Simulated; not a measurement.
How long does CCSD(T) take for CHAlFN?

CHAlFN (SMILES [F][Al]1[CH]=[N]1) has 5 atoms, and is taken here as neutral and with spin multiplicity 1. A run at the CCSD(T)/def2-TZVPP level (149 basis functions) took 18 s, on 2 threads of an Arm Neoverse V1. Every run below took under a minute.

Neighbour distances include: Al–F 1.63 Å, Al–N 1.81 Å, Al–C 1.82 Å, C–N 1.30 Å. Single points, computed with an electronic-structure code. Each one ran with 2 threads of an Arm Neoverse V1.

Method     Basis                       Energy (hartree)  Correlation energy (hartree)  HOMO–LUMO gap (eV)  Dipole (D)  Wall time  Notes
LDA        def2-TZVPP (149 functions)  −433.33985        –                             1.84                –           0.85 s
revPBE-D4  def2-TZVPP (149 functions)  −435.71467        –                             2.01                –           1.4 s
B97M-V     def2-TZVPP (149 functions)  −435.71561        –                             2.35                –           6.5 s
r²SCAN-D4  def2-TZVPP (149 functions)  −435.69916        –                             2.48                1.64        3.3 s      also forces
BHLYP-D4   def2-TZVPP (149 functions)  −435.73117        –                             5.97                –           1.9 s
HSE06-D4   def2-TZVPP (149 functions)  −435.48372        –                             3.24                –           1.8 s
PBE0-D4    def2-TZVPP (149 functions)  −435.49839        –                             4.01                –           1.6 s
PBE-QIDH   def2-TZVPP (149 functions)  −435.38050        –                             –                   –           3.2 s      8 frozen orbitals
MP2        def2-QZVPP (271 functions)  −435.07810        −0.71760                      –                   –           8.0 s      8 frozen orbitals
RPA@PBE    def2-TZVPP (149 functions)  −435.32536        −1.02847                      –                   –           3.2 s      8 frozen orbitals
CCSD(T)    def2-TZVPP (149 functions)  −435.04568        −0.70138                      –                   –           18 s       8 frozen orbitals

With matching settings and hardware, PBE-QIDH/def2-TZVPP took about 2.4 times as long as revPBE-D4/def2-TZVPP, RPA@PBE/def2-TZVPP about 2.4 times and CCSD(T)/def2-TZVPP about 13 times. No ratio to revPBE-D4/def2-TZVPP is drawn for r²SCAN-D4/def2-TZVPP or MP2/def2-QZVPP, since the runs differ in settings.

The CCSD(T)/def2-TZVPP run was launched with:
    dft run in.yaml --threads 2 --pin off --events-out ev --progress --plain --max-ram 4352MiB

Each time is the wall time of a single run on a shared host, where other jobs can slow it. The program was a development build of December 2026, and later builds may differ in speed. Unless noted, its times include a search for a lower state from other starts. Results belong to these settings; their convergence is not shown here.
